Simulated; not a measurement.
Timings for LaGa2: PBE and r²SCAN

The system is a crystal of composition LaGa2. A run at the r²SCAN level (6 atoms, 8×8×8 k mesh) needed 1.9 min, on 1 thread of an Intel Xeon Platinum 8259CL (Cascade Lake). Every run below took under five minutes.

Cell: 6 atoms, space group P6/mmm, edges of 6.216 Å, angles of 139.2°, 88.4° and 105.7°, 24.16 Å³ per atom. Single points with forces and stress, computed with an electronic-structure code. Settings: an 8×8×8 k mesh; no spin polarisation. Each run used 1 thread of an Intel Xeon Platinum 8259CL (Cascade Lake).

Method  Basis        Gap (eV)  Pressure (GPa)  Largest force (eV/Å)  Wall time  Notes
PBE     PAW, 420 eV  none      0.0             0.002                 3.1 min    also bands on a path, DOS, Bader charges, populations and fields on a grid
r²SCAN  PAW, 500 eV  none      −0.9            0.005                 1.9 min

No cost ratio is given, since the runs differ in settings.

The r²SCAN run was launched with:
    dft run input.yaml --threads 1 --pin off --max-ram 2560MiB --backend cpu --events-out ev --progress --plain --runs-dir out

Each time is the wall time of a single run on a shared host, where other jobs can slow it. The times of the program are those of a development build of December 2026. The results hold for the settings shown, and need not be converged.
